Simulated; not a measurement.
CH2GaLiSe at 4 levels of theory: results, times and hardware

CH2GaLiSe (SMILES [Li][Se][Ga+][CH2]) has 6 atoms, and is taken here with a charge of +1 and with spin multiplicity 2. A run at the CCSD(T)/def2-SVP level (97 basis functions) needed 26 s, on 2 threads of an Arm Neoverse V1. Every run below took under a minute.

Neighbour distances: Ga–Se 2.19 Å, Ga–C 1.90 Å, Li–Se 2.41 Å, C–H 1.10 Å. Single points, run with an electronic-structure code. Settings: unrestricted. Each one ran with 2 threads of an Arm Neoverse V1.

Method   Basis                       Energy (hartree)  Correlation energy (hartree)  Wall time  Notes
PBE0     def2-TZVPD (183 functions)  −4372.44805       –                             11 s       also forces
MP2      def2-TZVPP (174 functions)  −4370.08081       −0.64236                      5.4 s      19 frozen orbitals
CCSD(T)  def2-SVP (97 functions)     −4369.41291       −0.56925                      26 s       19 frozen orbitals

No ratio to PBE0/def2-TZVPD is drawn for MP2/def2-TZVPP or CCSD(T)/def2-SVP, since the runs differ in settings.

Another geometry was used too. Neighbour distances: Ga–Se 2.28 Å, Ga–C 2.00 Å, Li–Se 2.43 Å, C–H 1.09 Å. Single point, run with an electronic-structure code. Settings: def2-SVP (97 functions); unrestricted; no search from other starts. r²SCAN-D4 took 4.5 s on 2 threads of an Arm Neoverse V1. Result: energy −4372.41187 hartree.

The CCSD(T)/def2-SVP run was launched with:
    dft run input.yaml --threads 2 --pin off --max-ram 4350MiB --events-out events.jsonl --progress --plain --runs-dir runs

Each time is the wall time of a single run on a host shared with other jobs, which makes it rough. The times of the program are those of a development build of December 2026. Unless noted, its times include a search for a lower state from other starts. The results hold for the settings shown, and need not be converged.
